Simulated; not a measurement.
How long does HSE06 take for B18N17H?

The system is a supercell of composition B18N17H. A run at the HSE06 level (36 atoms, 1×1×1 shifted k mesh) took 11 s, on 8 threads of an Arm Neoverse V1, building on an earlier run. Every run below took under a minute.

Cell: 36 atoms, edges of 7.465, 7.465 and 6.495 Å, angles of 90°, 90° and 120°, 8.71 Å³ per atom. Single points with forces, run with an electronic-structure code. Settings: a 1×1×1 shifted k mesh; no spin polarisation. Each run used 8 threads of an Arm Neoverse V1.

Method  Basis                         Gap (eV)  Largest force (eV/Å)  Wall time  Notes
LDA     PAW (an earlier set), 420 eV  3.27      0.472                 1.4 s
PBE     PAW (an earlier set), 550 eV  3.47      0.009                 1.8 s
r²SCAN  PAW (an earlier set), 500 eV  3.96      0.228                 2.6 s
HSE06   PAW (an earlier set), 420 eV  4.78      0.285                 11 s       started from an earlier run; also populations and analysis of states

No ratio to PBE is drawn for r²SCAN or HSE06, since the runs differ in settings. The gap is 1.51 eV wider with HSE06 than with LDA.

The HSE06 run was launched with:
    dft run input.yaml --threads 8 --pin off --max-ram 18841MiB --backend cpu --events-out ev --progress --plain --runs-dir out

Each time is the wall time of a single run on a shared host, where other jobs can slow it. The times of the program are those of a development build of December 2026. Gaps lie between the cell's highest filled and lowest empty level on the k mesh. The 1×1×1 mesh is coarse, and a denser one would cost more. Results belong to these settings; their convergence is not shown here.
